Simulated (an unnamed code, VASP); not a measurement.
# NbOs: results and run times by method

The system is a crystal of composition NbOs. A relaxation of cell and atoms at the r²SCAN level (2 atoms, 14×14×14 k mesh) needed 48 s in the unnamed code, on 1 thread of an Arm Neoverse V1.

Starting cell: 2 atoms, space group Pm-3m, edges of 3.195 Å, angles of 90°, 16.30 Å³ per atom. Relaxation of cell and atoms, run with the unnamed code. Further output: fields on a grid. Settings: plane waves to 500 eV with PAW; a 14×14×14 k mesh; no spin polarisation. r²SCAN took 48 s on 1 thread of an Arm Neoverse V1. Result: relaxed volume 15.98 Å³/atom, no gap.

Starting cell: 2 atoms, space group Pm-3m, edges of 3.125 Å, angles of 90°, 15.26 Å³ per atom. Relaxation of cell and atoms, computed with VASP 6.6.1. Settings: plane waves to 600 eV with PAW (Nb_sv, Os); a 6×6×6 k mesh; no spin polarisation; PBEsol. Result: relaxed volume 15.75 Å³/atom, no gap.

The r²SCAN run was launched with `dft run input.yaml --threads 1 --pin off --max-ram 2560MiB --backend cpu --events-out ev --progress --plain --runs-dir out`.

Times are wall-clock times, each measured once on a shared host, where other jobs can slow it. The unnamed code was a development build of December 2026, and later builds may differ in speed. Results belong to these settings; their convergence is not shown here.
